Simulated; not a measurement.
# The cost of calculations on LaAl47N47

The system is a supercell of composition LaAl47N47 with a charge of +3 per cell. A run at the HSE06 level (95 atoms, 1×1×1 shifted k mesh) took 3.5 min, on 8 threads of an Arm Neoverse V1.

Cell: 95 atoms, edges of 10.842, 10.842 and 10.035 Å, angles of 90°, 90° and 120°, 10.75 Å³ per atom. Single points with forces, computed with an electronic-structure code. Settings: a 1×1×1 shifted k mesh; no spin polarisation. Hardware for each run: 8 threads of an Arm Neoverse V1.
- r²SCAN (plane waves to 500 eV with PAW (an earlier set)): 19 s; gap 2.53 eV, largest force 0.156 eV/Å
- HSE06 (plane waves to 420 eV with PAW (an earlier set)): 3.5 min; gap 3.15 eV, largest force 0.390 eV/Å

No ratio is drawn from the two times, since the runs differ in settings.

The HSE06 run was launched with `dft run input.yaml --threads 8 --pin off --max-ram 19783MiB --backend cpu --events-out ev --progress --plain --runs-dir out`.

Each time is the wall time of a single run on a shared host, where other jobs can slow it. The times of the program are those of a development build of December 2026. Gaps lie between the cell's highest filled and lowest empty level on the k mesh. The results hold for the settings shown, and need not be converged.
